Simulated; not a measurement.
# Timings for TlCl: PBE, G₀W₀@PBE and more

The system is a crystal of composition TlCl. A run at the G₀W₀@PBE level (4 atoms, 6×6×2 k mesh) took 12 min, on 2 threads of an Arm Neoverse V1.

Cell: 4 atoms, space group P6_3/mmc, edges of 4.406, 4.406 and 7.883 Å, angles of 90°, 90° and 120°, 33.13 Å³ per atom. Single points, computed with an electronic-structure code. Settings: no spin polarisation.

| Method | Basis | k mesh | Gap (eV) | Pressure (GPa) | Wall time | Hardware | Notes |
| --- | --- | --- | --- | --- | --- | --- | --- |
| PBE | PAW, 420 eV | 6×6×4 | 2.12 | 0.9 | 5.5 s | 2 threads, Arm Neoverse V1 | also forces, stress and bands on a path |
| PBEsol | PAW, 420 eV | 6×6×2 | 1.97 | −1.0 | 1.4 s | 4 threads, Arm Neoverse N1 | also forces and stress |
| r²SCAN | PAW, 500 eV | 6×6×4 | 2.48 | 0.0 | 6.3 s | 2 threads, Arm Neoverse V1 | also forces, stress and bands on a path |
| HSE06 | PAW, 420 eV | 6×6×2 | 2.85 | 0.8 | 36 s | 4 threads, Arm Neoverse N1 | also forces and stress |
| PBE0 | PAW, 420 eV | 6×6×2 | 3.51 | 0.7 | 1.8 min | 2 threads, Arm Neoverse V1 | also forces, stress and bands on a path |
| G₀W₀@PBE | PAW, 420 eV | 6×6×2 | 3.40 | – | 12 min | 2 threads, Arm Neoverse V1 | 498 empty bands; screening to 140 eV; contour deformation |

At the same numerical settings on the same kind of machine, HSE06 took about 26 times as long as PBEsol. No ratio to PBEsol is drawn for r²SCAN, PBE0 or G₀W₀@PBE, since the runs differ in hardware and settings. The gap is 0.88 eV wider with HSE06 than with PBEsol. The 3.40 eV of G₀W₀@PBE is a quasiparticle gap; its starting point has 2.12 eV.

Starting cell: 4 atoms, space group P6_3/mmc, edges of 4.507, 4.507 and 7.903 Å, angles of 90°, 90° and 120°, 34.76 Å³ per atom. Relaxations of cell and atoms, run with an electronic-structure code. Settings: a 6×6×4 k mesh; no spin polarisation. Each run used 2 threads of an Arm Neoverse V1.

| Method | Basis | Relaxed volume (Å³/atom) | Gap (eV) | Wall time | Notes |
| --- | --- | --- | --- | --- | --- |
| PBEsol | PAW, 420 eV | 31.65 | 1.76 | 9.9 s |  |
| r²SCAN | PAW, 500 eV | 33.13 | 2.48 | 28 s | also fields on a grid |

No ratio is drawn from the two times, since the runs differ in settings.

The G₀W₀@PBE run was launched with `dft run input.yaml --threads 2 --pin off --max-ram 3686MiB --backend cpu --events-out ev --progress --plain --runs-dir out`.

Times are wall-clock times, each measured once on a shared host, where other jobs can slow it. The times of the program are those of a development build of December 2026. Gaps are read on the k mesh, which can miss the band edges. Results belong to these settings; their convergence is not shown here.
